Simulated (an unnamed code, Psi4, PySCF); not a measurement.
# CH3CdFS at 17 levels of theory: results, times and hardware

CH3CdFS (SMILES C[S][Cd][F]) has 7 atoms, and is taken here as neutral and with spin multiplicity 1. A run at the CCSD(T)/def2-TZVPP level (202 basis functions) needed 98 s in the unnamed code, on 4 threads of an Arm Neoverse V2.

Neighbour distances: Cd–S 2.31 Å, Cd–F 1.94 Å, C–S 1.82 Å, C–H 1.09 Å. Single points, computed with the unnamed code. Settings: core potential. Hardware for each run: 4 threads of an Arm Neoverse V2.

| Method | Basis | Energy (hartree) | Correlation energy (hartree) | HOMO–LUMO gap (eV) | Dipole (D) | Wall time | Notes |
| --- | --- | --- | --- | --- | --- | --- | --- |
| LDA | def2-TZVPP (202 functions) | −703.15290 | – | 3.20 | – | 0.70 s |  |
| BLYP-D4 | def2-TZVPP (202 functions) | −705.77035 | – | 3.20 | – | 1.1 s |  |
| B97M-V | def2-TZVPP (202 functions) | −705.68542 | – | 3.70 | – | 6.0 s |  |
| r²SCAN-D4 | def2-TZVPP (202 functions) | −705.79562 | – | 3.78 | 2.78 | 2.9 s | also forces |
| CAM-B3LYP-D4 | def2-TZVPP (202 functions) | −705.76596 | – | 7.55 | – | 1.8 s |  |
| HSE06-D4 | def2-TZVPP (202 functions) | −705.52714 | – | 4.59 | – | 1.7 s |  |
| PBE0-D4 | def2-TZVPP (202 functions) | −705.54218 | – | 5.36 | – | 1.6 s |  |
| B2PLYP | def2-TZVPP (202 functions) | −705.52889 | – | – | – | 2.9 s | 7 frozen orbitals |
| MP2 | def2-QZVPP (362 functions) | −705.03619 | −1.45331 | – | – | 8.0 s | 7 frozen orbitals |
| RPA@PBE | def2-TZVPP (202 functions) | −705.40694 | −1.91191 | – | – | 2.9 s | 7 frozen orbitals |
| CCSD(T) | def2-TZVPP (202 functions) | −704.91289 | −1.35262 | – | – | 98 s | 7 frozen orbitals |

At the same numerical settings on the same kind of machine, B2PLYP/def2-TZVPP took about 2.5 times as long as BLYP-D4/def2-TZVPP, RPA@PBE/def2-TZVPP about 2.5 times and CCSD(T)/def2-TZVPP about 85 times. No ratio to BLYP-D4/def2-TZVPP is drawn for r²SCAN-D4/def2-TZVPP or MP2/def2-QZVPP, since the runs differ in settings.

Another geometry was used too. Neighbour distances: Cd–S 2.37 Å, Cd–F 2.00 Å, C–S 1.82 Å, C–H 1.09 Å. Single points, computed with PySCF 2.14.0. Hardware for each run: 1 thread of an Intel Xeon at 2.7 GHz.

| Method | Basis | Energy (hartree) | HOMO–LUMO gap (eV) | Dipole (D) | Notes |
| --- | --- | --- | --- | --- | --- |
| BP86 | def2-SVP (92 functions) | −705.58532 | 1.30 | 2.41 | core potential; also forces |
| TPSS | def2-SVP (92 functions) | −705.40694 | 1.51 | 2.73 | core potential; also forces |
| HF | def2-SVP (92 functions) | −703.17145 | 8.17 | 4.99 | core potential; also forces |
| PBE0 | def2-SVP (92 functions) | −705.14589 | 3.11 | 3.26 | core potential; also forces |
| B2PLYP | STO-3G (49 functions) | −5944.34137 | – | – | 21 frozen orbitals |

Neighbour distances: Cd–S 2.31 Å, Cd–F 1.94 Å, C–S 1.82 Å, C–H 1.09 Å. Single points, computed with Psi4 1.11. Settings: density fitting; core potential. Each one ran with 2 threads of an AMD EPYC 9R45 (Zen 5).

| Method | Basis | Energy (hartree) | Correlation energy (hartree) | HOMO–LUMO gap (eV) | Dipole (D) | Notes |
| --- | --- | --- | --- | --- | --- | --- |
| PBE-D4 | def2-TZVPP (202 functions) | −705.51819 | – | 3.32 | 2.74 |  |
| r²SCAN-D4 | def2-TZVPP (202 functions) | −705.79561 | – | 3.79 | 2.76 |  |
| B3LYP-D4 | def2-TZVPP (202 functions) | −705.91460 | – | 4.83 | 2.80 |  |
| MP2 | def2-QZVPP (362 functions) | −705.03586 | −1.45308 | – | – | 7 frozen orbitals; density fitting for correlation |
| CCSD(T) | def2-TZVPP (202 functions) | −704.91356 | −1.35337 | – | – | 7 frozen orbitals; density fitting for correlation |

No ratio to PBE-D4/def2-TZVPP is drawn for the higher levels, since the runs differ in settings.

The CCSD(T)/def2-TZVPP (unnamed code) run was launched with `dft run in.yaml --threads 4 --pin off --events-out ev --progress --plain --max-ram 10444MiB`.

Each time is the wall time of a single run on a host shared with other jobs, which makes it rough. The unnamed code was a development build of December 2026, and later builds may differ in speed. Unless noted, its times include a search for a lower state from other starts. The results hold for the settings shown, and need not be converged.
